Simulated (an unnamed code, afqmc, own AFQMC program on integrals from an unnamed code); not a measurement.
# What PBE and CCSDT(Q) cost for AlN

AlN has 2 atoms, and is taken here with a charge of +1 and with spin multiplicity 4, which need not be its ground state. A run at the CCSDT(Q)/cc-pVTZ level (64 basis functions) finished in 28 s in the unnamed code, on 1 thread of an Arm Neoverse V2.

Neighbour distances: Al–N 1.79 Å. Single points, computed with the unnamed code.

| Method | Basis | Energy (hartree) | Correlation energy (hartree) | Wall time | Hardware | Notes |
| --- | --- | --- | --- | --- | --- | --- |
| LDA | cc-pVTZ (64 functions) | −295.23693 | – | 0.42 s | 1 thread, Arm Neoverse V2 | unrestricted |
| PBE | cc-pVTZ (64 functions) | −296.54925 | – | 0.72 s | 1 thread, Arm Neoverse V2 | unrestricted |
| r²SCAN | cc-pVTZ (64 functions) | −296.69516 | – | 1.8 s | 1 thread, Arm Neoverse V2 | unrestricted |
| HF | cc-pVTZ (64 functions) | −296.03468 | – | 0.69 s | 1 thread, Arm Neoverse V2 | unrestricted |
| B3LYP | cc-pVTZ (64 functions) | −296.77211 | – | 0.84 s | 1 thread, Arm Neoverse V2 | unrestricted |
| PBE0 | cc-pVTZ (64 functions) | −296.57420 | – | 0.78 s | 1 thread, Arm Neoverse V2 | unrestricted |
| ωB97M-V | cc-pVTZ (64 functions) | −296.72710 | – | 3.1 s | 1 thread, Arm Neoverse V2 | unrestricted |
| B2PLYP | cc-pVTZ (64 functions) | −296.59888 | – | 1.4 s | 1 thread, Arm Neoverse V2 | 6 frozen orbitals; unrestricted |
| MP2 | 6-31++G** (42 functions) | −296.11301 | −0.11855 | 2.2 s | 1 thread, Intel Xeon Platinum 8259CL (Cascade Lake) | 6 frozen orbitals; unrestricted; also forces |
| RPA@PBE | cc-pVTZ (64 functions) | −296.32572 | −0.31101 | 1.2 s | 1 thread, Arm Neoverse V2 | 6 frozen orbitals; unrestricted |
| MRCISD+Q(5,8) | cc-pVDZ (32 functions) | −296.15631 | – | 5.5 s | 1 thread, Arm Neoverse V2 | frozen core; restricted open-shell |
| CCSD(T) | cc-pVTZ (64 functions) | −296.21404 | −0.17935 | 2.1 s | 1 thread, Arm Neoverse V2 | 6 frozen orbitals; unrestricted |
| CCSD(T) | def2-QZVPPD (139 functions) | −296.23149 | −0.18944 | 9.5 s | 1 × NVIDIA H100 + 1 thread, AMD EPYC 7R13 (Zen 3) | 6 frozen orbitals; unrestricted |
| CCSDT(Q) | cc-pVTZ (64 functions) | −296.21544 | −0.18074 | 28 s | 1 thread, Arm Neoverse V2 | 6 frozen orbitals; unrestricted |
| CCSDTQ | cc-pVDZ (32 functions) | −296.15687 | −0.14754 | 7.0 s | 1 × NVIDIA H100 + 2 threads, AMD EPYC 7R13 (Zen 3) | 6 frozen orbitals; unrestricted |
| full CI | cc-pVDZ (32 functions) | −296.15677 | – | 7.0 s | 1 × NVIDIA H100 + 2 threads, AMD EPYC 7R13 (Zen 3) | 6 frozen orbitals; restricted open-shell |

No ratio to PBE/cc-pVTZ is drawn for the higher levels, because of different hardware or settings or searches for a lower state. CCSDT(Q)/cc-pVTZ lies 1.40 millihartree below CCSD(T)/cc-pVTZ.

The geometry is the same as above. Single points, run with afqmc (an in-house AFQMC program). Settings: unrestricted; 7 correlated electrons; integrals made beforehand.

| Method | Basis | Energy (hartree) | Hardware | Notes |
| --- | --- | --- | --- | --- |
| AFQMC/HF | aug-cc-pVDZ (50 functions) | −296.16061 | 1 thread, AMD EPYC 7R43 (Zen 3) | phaseless, with the HF trial state; statistical error 1.26 millihartree |
| AFQMC/HF | cc-pVQZ (114 functions) | −296.22588 | 1 × NVIDIA H100 + 2 threads, AMD EPYC 7R13 (Zen 3) | phaseless, with the HF trial state; statistical error 0.79 millihartree |

The CCSDT(Q)/cc-pVTZ run was launched with `dft run in.yaml --threads 1 --pin off --events-out ev --progress --plain --max-ram 2393MiB`.

Times are wall-clock times, each measured once on a shared host, where other jobs can slow it. Other jobs may have used the GPU too. The unnamed code was a development build of December 2026, and later builds may differ in speed. Unless noted, its times include a search for a lower state from other starts. Results belong to these settings; their convergence is not shown here.
